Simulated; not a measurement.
What PBE and CCSD(T) cost for CH8Si3

CH8Si3 (SMILES C[SiH]1[SiH2][SiH2]1) has 12 atoms, and is taken here as neutral and with spin multiplicity 1. A run at the CCSD(T)/def2-TZVPP level (269 basis functions) needed 95 s, on 4 threads of an Arm Neoverse V2.

Neighbour distances: Si–Si 2.33 to 2.34 Å, Si–C 1.87 Å, Si–H 1.48 to 1.49 Å, C–H 1.09 Å. Single points, computed with an electronic-structure code. Each one ran with 4 threads of an Arm Neoverse V2.

Method     Basis                       Energy (hartree)  Correlation energy (hartree)  HOMO–LUMO gap (eV)  Dipole (D)  Wall time  Notes
PBE-D4     def2-TZVPP (269 functions)  −910.90372        –                             3.86                1.23        2.4 s      also forces
r²SCAN-D4  def2-TZVPP (269 functions)  −911.30342        –                             4.22                1.23        4.5 s      also forces
PBE0-D4    def2-TZVPP (269 functions)  −910.99920        –                             5.66                –           3.2 s
ωB97M-V    def2-TZVPP (269 functions)  −911.29623        –                             9.45                1.16        12 s       also forces
ωB97X-V    def2-TZVPP (269 functions)  −911.25644        –                             9.91                –           8.0 s
B2PLYP     def2-TZVPP (269 functions)  −910.99175        –                             –                   –           5.5 s      16 frozen orbitals
MP2        def2-QZVPP (507 functions)  −909.93973        −0.58553                      –                   –           21 s       16 frozen orbitals
CCSD(T)    def2-TZVPP (269 functions)  −909.96645        −0.64015                      –                   –           95 s       16 frozen orbitals

At the same numerical settings on the same kind of machine, r²SCAN-D4/def2-TZVPP took about 1.9 times as long as PBE-D4/def2-TZVPP, and ωB97M-V/def2-TZVPP about 4.8 times. No ratio to PBE-D4/def2-TZVPP is drawn for the other higher levels, since the runs differ in settings.

The CCSD(T)/def2-TZVPP run was launched with:
    dft run in.yaml --threads 4 --pin off --events-out ev --progress --plain --max-ram 10444MiB

Times are wall-clock times, each measured once on a shared host, where other jobs can slow it. The times of the program are those of a development build of December 2026. Unless noted, its times include a search for a lower state from other starts. The results hold for the settings shown, and need not be converged.
